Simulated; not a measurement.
Pd2Ag2: results and run times by method

Pd2Ag2 has 4 atoms, and is taken here as neutral and with spin multiplicity 1. A run at the PBE0-D4/def2-TZVPD level (160 basis functions) finished in 3.8 s, on 4 threads of an Arm Neoverse V1, building on an earlier run.

Neighbour distances: Pd–Ag 2.60 to 2.76 Å, Pd–Pd 2.51 Å. Single points, run with an electronic-structure code. Settings: def2-TZVPD (160 functions); no search from other starts; core potential; started from an earlier run. Hardware for each run: 4 threads of an Arm Neoverse V1.

Method     Energy (hartree)  HOMO–LUMO gap (eV)  Wall time
PBE-D4     −549.93091        –                   2.8 s
r²SCAN-D4  −550.03154        0.12                6.5 s
PBE0-D4    −549.80151        1.55                3.8 s

No ratio to PBE-D4 is drawn for r²SCAN-D4 or PBE0-D4, because of a start from an earlier run.

The PBE0-D4 run was launched with:
    dft run in.yaml --threads 4 --pin off --events-out ev --progress --plain --max-ram 3916MiB

Times are wall-clock times, each measured once on a shared host, where other jobs can slow it. The times of the program are those of a development build of December 2026. Results belong to these settings; their convergence is not shown here.
